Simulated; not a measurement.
# Timings for In2Bi: PBE and r²SCAN

The system is a crystal of composition In2Bi. A run at the r²SCAN level (3 atoms, 12×12×12 k mesh) needed 68 s, on 1 thread of an AMD EPYC 9R45 (Zen 5). Every run below took under five minutes.

Cell: 3 atoms, space group R-3m, edges of 5.752 Å, angles of 49.9°, 34.18 Å³ per atom. Single points with forces, stress, bands on a path, DOS, Bader charges, populations and fields on a grid, computed with an electronic-structure code. Settings: a 12×12×12 k mesh; no spin polarisation. Each run used 1 thread of an AMD EPYC 9R45 (Zen 5).
- PBE (plane waves to 420 eV with PAW): 41 s; no gap, pressure 0.0 GPa, largest force 0.004 eV/Å
- r²SCAN (plane waves to 500 eV with PAW): 68 s; no gap, pressure −1.2 GPa, largest force 0.007 eV/Å

No ratio is drawn from the two times, since the runs differ in settings.

The r²SCAN run was launched with `dft run input.yaml --threads 1 --pin off --max-ram 3072MiB --backend cpu --events-out ev --progress --plain --runs-dir out`.

Times are wall-clock times, each measured once on a host shared with other jobs, which makes it rough. The times of the program are those of a development build of December 2026. The results hold for the settings shown, and need not be converged.
